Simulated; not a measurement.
Ga3H5O7: results and run times by method

Ga3H5O7 has 15 atoms, and is taken here as neutral and with spin multiplicity 3, which need not be its ground state. A run at the PBE0-D4/def2-TZVP level (391 basis functions) took 3.6 min, on 4 threads of an Arm Neoverse N1.

Neighbour distances include: Ga–Ga 2.87 to 2.95 Å, Ga–O 1.67 to 2.05 Å, O–O 1.44 Å, Ga–H 1.54 Å. Single points, computed with an electronic-structure code. Settings: def2-TZVP (391 functions); unrestricted; no search from other starts. Each one ran with 4 threads of an Arm Neoverse N1.

Method     Energy (hartree)  Wall time  Notes
PBE-D4     −6303.00085       94 s       started from an earlier run
r²SCAN-D4  −6304.13588       3.2 min    started from an earlier run
PBE0-D4    −6303.09380       3.6 min

No ratio to PBE-D4 is drawn for r²SCAN-D4 or PBE0-D4, because of different settings or a start from an earlier run.

The PBE0-D4 run was launched with:
    dft run in.yaml --threads 4 --pin off --events-out ev --progress --plain --max-ram 6963MiB

Each time is the wall time of a single run on a shared host, where other jobs can slow it. The times of the program are those of a development build of December 2026. Results belong to these settings; their convergence is not shown here.
